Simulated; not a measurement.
# How long does CCSD(T) take for CH5BOSi?

CH5BOSi has 9 atoms, and is taken here as neutral and with spin multiplicity 1. A run at the CCSD(T)/def2-TZVPP level (205 basis functions) finished in 70 s, on 2 threads of an Arm Neoverse V2.

Neighbour distances include: B–Si 1.83 Å, C–O 1.42 Å, B–C 1.52 Å, Si–H 1.48 Å. Single points, computed with an electronic-structure code. Settings: def2-TZVPP (205 functions). Each one ran with 2 threads of an Arm Neoverse V2.
- PBE-D4: 2.0 s; energy −430.31179 hartree
- r²SCAN-D4: 4.8 s; energy −430.52449 hartree
- B3LYP-D4: 2.6 s; energy −430.67179 hartree
- PBE0-D4: 2.9 s; energy −430.34665 hartree, HOMO–LUMO gap 3.44 eV
- ωB97M-V: 8.5 s; energy −430.54566 hartree
- CCSD(T) (8 frozen orbitals): 70 s; energy −429.89524 hartree, correlation energy −0.69022 hartree

With matching settings and hardware, r²SCAN-D4 took about 2.3 times as long as PBE-D4, ωB97M-V about 4.2 times and CCSD(T) about 34 times.

The CCSD(T) run was launched with `dft run in.yaml --threads 2 --pin off --events-out ev --progress --plain --max-ram 4352MiB`.

Times are wall-clock times, each measured once on a host shared with other jobs, which makes it rough. The times of the program are those of a development build of December 2026. Unless noted, its times include a search for a lower state from other starts. The results hold for the settings shown, and need not be converged.
